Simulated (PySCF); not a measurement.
# C5H5NO3Se at 2 levels of theory: results, times and hardware

C5H5NO3Se (SMILES COc1nc[se]c1OC=O) has 15 atoms, and is taken here as neutral and with spin multiplicity 1. An NMR calculation at the PBE0/pcSseg-1 level (219 basis functions) took 1.9 min in PySCF, on 1 thread of an Intel Xeon at 2.5 GHz. Every run below took under five minutes.

Neighbour distances include: C–Se 1.86 to 1.87 Å, C–O 1.20 to 1.41 Å, C–N 1.30 to 1.36 Å, C–C 1.38 Å. TDDFT calculation with polarisability, computed with PySCF 2.14.0 (with in-house routines). Settings: def2-SVPD (270 functions); density fitting; continuum solvent, methanol. ωB97X-D (6 singlets) took 2.9 min on 1 thread of an Intel Xeon at 2.5 GHz. Result: lowest singlet excitation 4.52 eV, HOMO–LUMO gap 8.51 eV.

The geometry is the same as above. NMR calculation, run with PySCF 2.14.0 (with in-house routines). Settings: pcSseg-1 (219 functions); density fitting; continuum solvent, methanol. PBE0 took 1.9 min on 1 thread of an Intel Xeon at 2.5 GHz. Result: mean C shielding 51.6 ppm, mean H shielding 25.32 ppm, HOMO–LUMO gap 5.05 eV.

Each time is the wall time of a single run on a shared host, where other jobs can slow it. Results belong to these settings; their convergence is not shown here.
